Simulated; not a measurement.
# Timings for C4H9BGe: HF and r²SCAN

C4H9BGe (SMILES BC(=C)[C](=C)[GeH3]) has 15 atoms, and is taken here as neutral and with spin multiplicity 1. A run at the r²SCAN-D4/def2-SVP level (147 basis functions) finished in 3.6 s, on 2 threads of an Arm Neoverse V2. Every run below took under ten seconds.

Neighbour distances include: Ge–C 1.96 Å, C–C 1.33 to 1.47 Å, B–C 1.55 Å, Ge–H 1.49 to 1.50 Å. Single points, run with an electronic-structure code. Each one ran with 2 threads of an Arm Neoverse V2.
- r²SCAN-D4 (def2-SVP, 147 functions; no search from other starts): 3.6 s; energy −2259.08820 hartree, HOMO–LUMO gap 3.60 eV
- HF (STO-3G, 52 functions): 0.30 s; energy −2230.90891 hartree

No ratio is drawn from the two times, since the runs differ in settings.

The r²SCAN-D4/def2-SVP run was launched with `dft run input.yaml --threads 2 --pin off --max-ram 5220MiB --events-out events.jsonl --progress --plain --runs-dir runs`.

Each time is the wall time of a single run on a host shared with other jobs, which makes it rough. The program was a development build of December 2026, and later builds may differ in speed. Unless noted, its times include a search for a lower state from other starts. The results hold for the settings shown, and need not be converged.
